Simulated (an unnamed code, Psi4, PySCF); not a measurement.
# Timings for C5H12

C5H12 (SMILES CCC(C)C) has 17 atoms, and is taken here as neutral and with spin multiplicity 3, which need not be its ground state.

Neighbour distances: C–C 1.52 to 1.53 Å, C–H 1.09 to 1.10 Å. Single points, run with PySCF 2.14.0. Settings: unrestricted. Each run used 1 thread of an Arm Neoverse V2.

| Method | Basis | Energy (hartree) | Dipole (D) | Wall time | Notes |
| --- | --- | --- | --- | --- | --- |
| HF | 3-21G (69 functions) | −194.84429 | 2.98 | 4.2 s |  |
| B3LYP | 6-31G* (94 functions) | −197.41365 | 0.42 | 3.5 min |  |
| BHLYP | 6-31G* (94 functions) | −197.24916 | 0.50 | 2.3 min |  |
| CAM-B3LYP | 6-31G* (94 functions) | −197.26004 | 0.58 | 4.0 min |  |
| B2PLYP | 6-31G* (94 functions) | −197.11695 | – | 2.4 min | 5 frozen orbitals |

At the same numerical settings on the same kind of machine, B2PLYP/6-31G* took about 0.67 times as long as B3LYP/6-31G*. A ratio under one can come from fewer iterations or a quieter host.

Neighbour distances: C–C 1.52 to 1.53 Å, C–H 1.09 to 1.10 Å. Single points, computed with Psi4 1.11. Settings: 6-31G* (94 functions); unrestricted. Each one ran with 1 thread of an Intel Xeon 6975P-C (Granite Rapids).

| Method | Energy (hartree) | Correlation energy (hartree) | Dipole (D) | Notes |
| --- | --- | --- | --- | --- |
| HF | −195.92312 | – | 1.90 |  |
| MP2 | −196.58884 | −0.66572 | – | 5 frozen orbitals |

Neighbour distances: C–C 1.52 to 1.53 Å, C–H 1.09 to 1.10 Å. Single point, run with the unnamed code. Settings: def2-SVP (130 functions); unrestricted; no search from other starts. r²SCAN-D4 result: energy −197.16217 hartree.

The MP2/6-31G* run was launched with `psi4 -i c5h12.dat -o c5h12.out -n 1`.

Times are wall-clock times, each measured once on a host shared with other jobs, which makes it rough. The unnamed code was a development build of December 2026. The results hold for the settings shown, and need not be converged.
